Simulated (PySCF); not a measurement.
How long does PBE0 take for C4H9Ga?

C4H9Ga (SMILES C1C[CH2][GaH][CH2]1) has 14 atoms, and is taken here as neutral and with spin multiplicity 1. An NMR calculation at the PBE0/pcSseg-1 level (154 basis functions) needed 40 s in PySCF, on 1 thread of an Intel Xeon at 2.5 GHz.

Neighbour distances: Ga–C 1.98 to 1.99 Å, C–C 1.54 Å, Ga–H 1.57 Å, C–H 1.10 to 1.11 Å. Single point with fields on a grid, computed with PySCF 2.14.0 (with in-house routines). Settings: ma-def2-SVP (153 functions); density fitting. ωB97X-D3(BJ) took 10 s on 1 thread of an Arm Neoverse V2. Result: energy −2082.38672 hartree, HOMO–LUMO gap 9.80 eV, dipole 0.04 D.

Another geometry was used too. Neighbour distances: Ga–C 1.99 to 2.04 Å, C–C 1.52 to 1.53 Å, Ga–H 1.75 Å, C–H 1.07 to 1.14 Å. The geometry need not be a minimum. NMR calculation, run with PySCF 2.14.0 (with in-house routines). Settings: pcSseg-1 (154 functions); density fitting. PBE0 took 40 s on 1 thread of an Intel Xeon at 2.5 GHz. Result: mean C shielding 157.1 ppm, mean H shielding 29.06 ppm, HOMO–LUMO gap 5.85 eV.

Each time is the wall time of a single run on a host shared with other jobs, which makes it rough. Results belong to these settings; their convergence is not shown here.
